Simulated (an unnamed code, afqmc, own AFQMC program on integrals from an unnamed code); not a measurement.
C2H7 at 13 levels of theory: results, times and hardware

C2H7 has 9 atoms, and is taken here as neutral and with spin multiplicity 2. A run at the CCSD(T)/def2-QZVPP level (324 basis functions) took 11 s in the unnamed code, on one NVIDIA H100 GPU and 1 thread of an AMD EPYC 7R13 (Zen 3).

Neighbour distances: C–H 1.08 to 1.09 Å. No bond of normal length joins CH3 and CH4, which come within 1.41 Å. The geometry need not be a minimum. Single points, computed with the unnamed code.

Method         Basis                       Energy (hartree)  Correlation energy (hartree)  Wall time  Hardware                                            Notes
BLYP           cc-pVDZ (63 functions)      −80.22413         –                             1.3 s      1 thread, AMD EPYC 7R13 (Zen 3)                     unrestricted
PBE            cc-pVDZ (63 functions)      −80.16257         –                             1.1 s      1 thread, AMD EPYC 7R13 (Zen 3)                     unrestricted
r²SCAN         cc-pVDZ (63 functions)      −80.23749         –                             2.0 s      1 thread, AMD EPYC 7R13 (Zen 3)                     unrestricted
HF             cc-pVDZ (63 functions)      −79.67440         –                             0.40 s     1 thread, AMD EPYC 7R13 (Zen 3)                     unrestricted
B3LYP          cc-pVDZ (63 functions)      −80.29609         –                             1.3 s      1 thread, AMD EPYC 7R13 (Zen 3)                     unrestricted
PBE0           cc-pVDZ (63 functions)      −80.18417         –                             1.3 s      1 thread, AMD EPYC 7R13 (Zen 3)                     unrestricted
ωB97M-V        cc-pVDZ (63 functions)      −80.20912         –                             4.2 s      1 thread, AMD EPYC 7R13 (Zen 3)                     unrestricted
B2PLYP         cc-pVDZ (63 functions)      −80.17822         –                             1.7 s      1 thread, AMD EPYC 7R13 (Zen 3)                     2 frozen orbitals; unrestricted
RPA@PBE        cc-pVDZ (63 functions)      −80.21550         −0.55766                      1.4 s      1 thread, AMD EPYC 7R13 (Zen 3)                     2 frozen orbitals; unrestricted
MRCISD+Q(3,3)  cc-pVDZ (63 functions)      −80.03183         –                             1.7 s      1 × NVIDIA H100 + 2 threads, AMD EPYC 7R13 (Zen 3)  frozen core; restricted open-shell
CCSD(T)        cc-pVDZ (63 functions)      −80.03615         −0.36175                      13 s       1 thread, AMD EPYC 7R13 (Zen 3)                     2 frozen orbitals; unrestricted; also forces
CCSD(T)        def2-QZVPP (324 functions)  −80.16034         −0.45192                      11 s       1 × NVIDIA H100 + 1 thread, AMD EPYC 7R13 (Zen 3)   2 frozen orbitals; unrestricted
CCSDT(Q)       cc-pVDZ (63 functions)      −80.03748         −0.36308                      18 s       1 × NVIDIA H100 + 2 threads, AMD EPYC 7R13 (Zen 3)  2 frozen orbitals; unrestricted

No ratio to PBE/cc-pVDZ is drawn for the higher levels, because of different hardware or settings or searches for a lower state. CCSDT(Q)/cc-pVDZ lies 1.33 millihartree below CCSD(T)/cc-pVDZ.

The geometry is the same as above. Single point, run with afqmc (an in-house AFQMC program). Settings: cc-pVDZ (63 functions); unrestricted; 15 correlated electrons; integrals made beforehand; AFQMC/HF (phaseless, with the HF trial state; statistical error 1.12 millihartree) on one NVIDIA H100 GPU and 2 threads of an AMD EPYC 7R13 (Zen 3). Result: energy −80.03780 hartree.

The CCSD(T)/def2-QZVPP run was launched with:
    dft run in.yaml --threads 1 --pin off --events-out ev --progress --plain --max-ram 16896MiB --backend cuda --devices 0, --max-vram 18GiB

Each time is the wall time of a single run on a shared host, where other jobs can slow it. Other jobs may have used the GPU too. The unnamed code was a development build of December 2026, and later builds may differ in speed. Unless noted, its times include a search for a lower state from other starts. Results belong to these settings; their convergence is not shown here.
